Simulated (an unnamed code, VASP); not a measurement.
# What r²SCAN cost for Ga2AlP3

The system is a crystal of composition Ga2AlP3. A relaxation of cell and atoms at the r²SCAN+rVV10 level (6 atoms, 6×6×6 k mesh) took 3.9 min in the unnamed code, on 2 threads of an Arm Neoverse V2.

Starting cell: 6 atoms, space group Cmmm, edges of 5.635, 5.635 and 3.809 Å, angles of 90°, 90° and 117.3°, 17.91 Å³ per atom. Relaxation of cell and atoms, run with the unnamed code. Settings: plane waves to 500 eV with PAW; a 6×6×6 k mesh; no spin polarisation. r²SCAN+rVV10 took 3.9 min on 2 threads of an Arm Neoverse V2. Result: relaxed volume 17.91 Å³/atom, no gap.

The cell is the same as at the start above. Single point with forces, stress and fields on a grid, run with VASP 6.6.1. Settings: plane waves to 500 eV with PAW (Al, Ga_d, P); a 4×4×6 k mesh; no spin polarisation; PBEsol with 1 MPI rank on an Intel Xeon. Result: no gap, pressure 0.0 GPa.

The r²SCAN+rVV10 run was launched with `dft run input.yaml --threads 2 --pin off --max-ram 2211MiB --backend cpu --events-out ev --progress --plain --runs-dir out`.

Each time is the wall time of a single run on a host shared with other jobs, which makes it rough. The times of the unnamed code are those of a development build of December 2026. Results belong to these settings; their convergence is not shown here.
